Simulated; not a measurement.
The cost of calculations on CoN2

CoN2 has 3 atoms, and is taken here with a charge of +1 and with spin multiplicity 3, which need not be its ground state. A run at the RPA@PBE/def2-SVP level (59 basis functions) finished in 15 s, on 1 thread of an AMD EPYC 7R13 (Zen 3). Every run below took under five minutes.

Neighbour distances: Co–N 1.62 Å. Single points, run with an electronic-structure code. Settings: def2-SVP (59 functions); unrestricted. Each run used 1 thread of an AMD EPYC 7R13 (Zen 3).

Method   Energy (hartree)  Correlation energy (hartree)  Wall time  Notes
PBE      −1491.12322       –                             16 s
r²SCAN   −1491.38359       –                             65 s
HF       −1489.47574       –                             17 s
B3LYP    −1491.45782       –                             28 s
PBE0     −1491.05519       –                             23 s
ωB97M-V  −1491.29095       –                             65 s
B2PLYP   −1490.98512       –                             40 s       11 frozen orbitals
RPA@PBE  −1490.18443       −1.09837                      15 s       11 frozen orbitals

No ratio to PBE is drawn for the higher levels, because of searches for a lower state. ⟨S²⟩ of the unrestricted determinant reaches 4.69, against 2.00 for a pure spin state.

The RPA@PBE run was launched with:
    dft run in.yaml --threads 1 --pin off --events-out ev --progress --plain --max-ram 4096MiB --backend cpu

Each time is the wall time of a single run on a host shared with other jobs, which makes it rough. The times of the program are those of a development build of December 2026. Unless noted, its times include a search for a lower state from other starts. The results hold for the settings shown, and need not be converged.
